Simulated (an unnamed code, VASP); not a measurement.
The cost of calculations on Mg2H2O3

The system is a crystal of composition Mg2H2O3. A relaxation of cell and atoms at the r²SCAN+rVV10 level (7 atoms, 6×6×6 k mesh) finished in 13 min in VASP, with 1 MPI rank on an AMD EPYC (Zen 5).

Starting cell: 7 atoms, space group R-3m, edges of 4.087 Å, angles of 72.5°, 8.63 Å³ per atom. Relaxation of cell and atoms, run with VASP 6.6.1. Settings: plane waves to 660 eV with PAW (H, Mg, O); a 6×6×6 k mesh; no spin polarisation. r²SCAN+rVV10 took 13 min with 1 MPI rank on an AMD EPYC (Zen 5). Result: relaxed volume 8.46 Å³/atom, gap 0.97 eV.

The time of r²SCAN+rVV10 includes a first relaxation with PBE, which took 91 s.

Starting cell: 7 atoms, space group R-3m, edges of 4.471 Å, angles of 59.7°, 8.96 Å³ per atom. Relaxation of cell and atoms, computed with the unnamed code. Settings: plane waves to 420 eV with PAW; a 6×6×6 k mesh; no spin polarisation. PBEsol result: relaxed volume 8.63 Å³/atom, gap 0.30 eV.

Each step of the r²SCAN+rVV10 run was launched with:
    mpirun -np 1 vasp_std > vasp.out

Times are wall-clock times, each measured once on a host shared with other jobs, which makes it rough. Gaps are read on the k mesh, which can miss the band edges. Results belong to these settings; their convergence is not shown here.
